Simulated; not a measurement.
# What PBE and PBE0 cost for Al2Si

Al2Si has 3 atoms, and is taken here with a charge of +1 and with spin multiplicity 2. A run at the PBE0-D4/def2-TZVP level (111 basis functions) finished in 4.7 s, on 4 threads of an Arm Neoverse V2.

Neighbour distances: Al–Si 2.37 Å, Al–Al 2.50 Å. Single points, computed with an electronic-structure code. Settings: def2-TZVP (111 functions); unrestricted. Each one ran with 4 threads of an Arm Neoverse V2.
- PBE-D4 (no search from other starts; started from an earlier run): 1.9 s; energy −773.61666 hartree
- r²SCAN-D4 (no search from other starts; started from an earlier run): 4.7 s; energy −773.93454 hartree
- PBE0-D4: 4.7 s; energy −773.67216 hartree

No ratio to PBE-D4 is drawn for r²SCAN-D4 or PBE0-D4, because of different settings or a start from an earlier run. ⟨S²⟩ of the unrestricted determinant reaches 1.08, against 0.75 for a pure spin state.

The PBE0-D4 run was launched with `dft run in.yaml --threads 4 --pin off --events-out ev --progress --plain --max-ram 3916MiB`.

Times are wall-clock times, each measured once on a shared host, where other jobs can slow it. The program was a development build of December 2026, and later builds may differ in speed. Unless noted, its times include a search for a lower state from other starts. The results hold for the settings shown, and need not be converged.
